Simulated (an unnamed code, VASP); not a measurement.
# The cost of calculations on Li7ScNb8O24

The system is a supercell of composition Li7ScNb8O24 with a charge of +2 per cell. A run at the HSE06 level (40 atoms, 1×1×1 shifted k mesh) needed 32 s in the unnamed code, on 8 threads of an Intel Xeon Platinum 8375C (Ice Lake), building on an earlier run.

Cell: 40 atoms, edges of 5.550, 11.101 and 11.101 Å, angles of 55.7°, 10.90 Å³ per atom. Single points with forces, run with the unnamed code. Settings: a 1×1×1 shifted k mesh; no spin polarisation. Hardware for each run: 8 threads of an Intel Xeon Platinum 8375C (Ice Lake).
- PBE (plane waves to 550 eV with PAW (an earlier set)): 4.7 s; gap 3.59 eV, largest force 0.024 eV/Å
- r²SCAN (plane waves to 500 eV with PAW (an earlier set)): 8.0 s; gap 4.00 eV, largest force 0.171 eV/Å
- HSE06 (plane waves to 420 eV with PAW (an earlier set); started from an earlier run; also populations and analysis of states): 32 s; gap 5.10 eV, largest force 0.519 eV/Å

No ratio to PBE is drawn for r²SCAN or HSE06, since the runs differ in settings.

The cell is the same as above. Single points with forces and stress, run with VASP 6.6.1. Settings: no spin polarisation.
- PBE (plane waves to 650 eV with PAW (Li_sv, Nb_sv, O, Sc_sv); 1×1×1 mesh; also fields on a grid): largest force 0.809 eV/Å
- r²SCAN (plane waves to 720 eV with PAW (Li_sv, Nb_sv, O, Sc_sv); 1×1×1 shifted mesh; symmetry off): largest force 0.136 eV/Å
- HSE06 (plane waves to 650 eV with PAW (Li_sv, Nb_sv, O, Sc_sv); 1×1×1 shifted mesh; PRECFOCK = Fast; symmetry off; also fields on a grid): largest force 0.505 eV/Å

The HSE06 (unnamed code) run was launched with `dft run input.yaml --threads 8 --pin off --max-ram 18841MiB --backend cpu --events-out ev --progress --plain --runs-dir out`.

Times are wall-clock times, each measured once on a shared host, where other jobs can slow it. The times of the unnamed code are those of a development build of December 2026. Gaps lie between the cell's highest filled and lowest empty level on the k mesh. The 1×1×1 mesh is coarse, and a denser one would cost more. Results belong to these settings; their convergence is not shown here.
